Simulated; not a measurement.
# Li5Ge2N: results and run times by method

The system is a crystal of composition Li5Ge2N. A run at the r²SCAN level (8 atoms, 12×12×4 k mesh) finished in 3.0 min, on 1 thread of an AMD EPYC 9R45 (Zen 5).

Cell: 8 atoms, space group Cm, edges of 5.045, 5.045 and 7.990 Å, angles of 93.4°, 93.4° and 34.2°, 14.27 Å³ per atom. Single points with forces, stress, bands on a path, DOS, Bader charges, populations and fields on a grid, run with an electronic-structure code. Settings: a 12×12×4 k mesh; no spin polarisation. Each run used 1 thread of an AMD EPYC 9R45 (Zen 5).
- PBE (plane waves to 420 eV with PAW): 2.0 min; no gap, pressure 0.0 GPa, largest force 0.009 eV/Å
- r²SCAN (plane waves to 500 eV with PAW): 3.0 min; no gap, pressure −1.1 GPa, largest force 0.383 eV/Å

No cost ratio is given, since the runs differ in settings.

The r²SCAN run was launched with `dft run input.yaml --threads 1 --pin off --max-ram 2560MiB --backend cpu --events-out ev --progress --plain --runs-dir out`.

Times are wall-clock times, each measured once on a host shared with other jobs, which makes it rough. The times of the program are those of a development build of December 2026. Results belong to these settings; their convergence is not shown here.
